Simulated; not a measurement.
# COTi: results and run times by method

COTi has 3 atoms, and is taken here with a charge of +1 and with spin multiplicity 2. A run at the CCSDT(Q)/def2-SVP level (59 basis functions) took 5.6 min, on 1 thread of an Arm Neoverse V2. Every run below took under ten minutes.

Neighbour distances: Ti–O 1.94 Å, Ti–C 2.06 Å, C–O 1.22 Å. Single points, computed with an electronic-structure code. Settings: def2-SVP (59 functions). Hardware for each run: 1 thread of an Arm Neoverse V2.

| Method | Energy (hartree) | Correlation energy (hartree) | Wall time | Notes |
| --- | --- | --- | --- | --- |
| LDA | −959.28740 | – | 19 s | unrestricted |
| PBE | −961.87922 | – | 38 s | unrestricted |
| r²SCAN | −962.13693 | – | 1.8 min | unrestricted |
| HF | −960.66865 | – | 15 s | unrestricted |
| B3LYP | −962.23880 | – | 54 s | unrestricted |
| PBE0 | −961.89759 | – | 43 s | unrestricted |
| ωB97M-V | −962.14214 | – | 3.3 min | unrestricted |
| B2PLYP | −961.87006 | – | 62 s | 11 frozen orbitals; unrestricted |
| RPA@PBE | −961.16157 | −0.58442 | 54 s | 11 frozen orbitals; unrestricted |
| SC-NEVPT2(9,9) | −960.97225 | – | 27 s | frozen core; restricted open-shell |
| CCSD(T) | −961.01598 | −0.34807 | 1.8 min | 11 frozen orbitals; unrestricted |
| CCSDT(Q) | −961.02188 | −0.35397 | 5.6 min | 11 frozen orbitals; unrestricted |

No ratio to PBE is drawn for the higher levels, because of different settings or searches for a lower state. ⟨S²⟩ of the unrestricted determinant reaches 1.73, against 0.75 for a pure spin state. CCSDT(Q) lies 5.90 millihartree below CCSD(T). The T1 diagnostic reaches 0.081, so coupled cluster is less dependable here than usual.

The CCSDT(Q) run was launched with `dft run in.yaml --threads 1 --pin off --events-out ev --progress --plain --max-ram 2393MiB`.

Each time is the wall time of a single run on a host shared with other jobs, which makes it rough. The times of the program are those of a development build of December 2026. Unless noted, its times include a search for a lower state from other starts. The results hold for the settings shown, and need not be converged.
